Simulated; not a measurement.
The cost of calculations on CaGa15N16H

The system is a supercell of composition CaGa15N16H. A run at the HSE06 level (33 atoms, 1×1×1 shifted k mesh) took 9.1 s, on one NVIDIA H100 GPU and 2 threads of an AMD EPYC 7R13 (Zen 3), building on an earlier run. Every run below took under ten seconds.

Cell: 33 atoms, edges of 6.437, 6.437 and 10.487 Å, angles of 90°, 90° and 120°, 11.40 Å³ per atom. Single points with forces, computed with an electronic-structure code. Settings: a 1×1×1 shifted k mesh; no spin polarisation. Each run used one NVIDIA H100 GPU and 2 threads of an AMD EPYC 7R13 (Zen 3).

Method  Basis                         Gap (eV)  Largest force (eV/Å)  Wall time  Notes
PBE     PAW (an earlier set), 550 eV  3.93      0.020                 2.3 s
r²SCAN  PAW (an earlier set), 500 eV  4.41      0.405                 2.0 s
HSE06   PAW (an earlier set), 420 eV  5.48      0.382                 9.1 s      started from an earlier run; also populations and analysis of states

No ratio to PBE is drawn for r²SCAN or HSE06, since the runs differ in settings. At one k point in this cell, the results of HSE06 may be off.

Each time is the wall time of a single run on a shared host, where other jobs can slow it. Other jobs may have used the GPU too. The program was a development build of December 2026, and later builds may differ in speed. Gaps lie between the cell's highest filled and lowest empty level on the k mesh. The 1×1×1 mesh is coarse, and a denser one would cost more. The results hold for the settings shown, and need not be converged.
